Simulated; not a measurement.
Timings for ZnF: PBE, CCSD(T) and more

ZnF (SMILES [F][Zn]) has 2 atoms, and is taken here as neutral and with spin multiplicity 2. A run at the CCSD(T)/def2-TZVPP level (95 basis functions) took 30 s, on 4 threads of an Intel Xeon Platinum 8259CL (Cascade Lake). Every run below took under a minute.

Neighbour distances: Zn–F 1.87 Å. The geometry need not be a minimum. Single points with forces, run with an electronic-structure code. Settings: def2-TZVPP (95 functions); unrestricted. Each one ran with 4 threads of an Intel Xeon Platinum 8259CL (Cascade Lake).

Method     Energy (hartree)  Correlation energy (hartree)  Dipole (D)  Wall time  Notes
PBE-D4     −1878.91530       –                             3.08        0.85 s
r²SCAN-D4  −1879.21854       –                             3.28        1.7 s
HSE06-D4   −1878.92395       –                             3.43        1.2 s
PBE0-D4    −1878.92941       –                             3.44        1.2 s
ωB97M-V    −1879.15110       –                             3.41        3.0 s
CCSD(T)    −1878.00031       −0.70676                      –           30 s       10 frozen orbitals

No ratio to PBE-D4 is drawn for the higher levels, because of different settings or searches for a lower state.

The CCSD(T) run was launched with:
    dft run in.yaml --threads 4 --pin off --events-out ev --progress --plain --max-ram 5222MiB

Times are wall-clock times, each measured once on a host shared with other jobs, which makes it rough. The times of the program are those of a development build of December 2026. Unless noted, its times include a search for a lower state from other starts. Results belong to these settings; their convergence is not shown here.
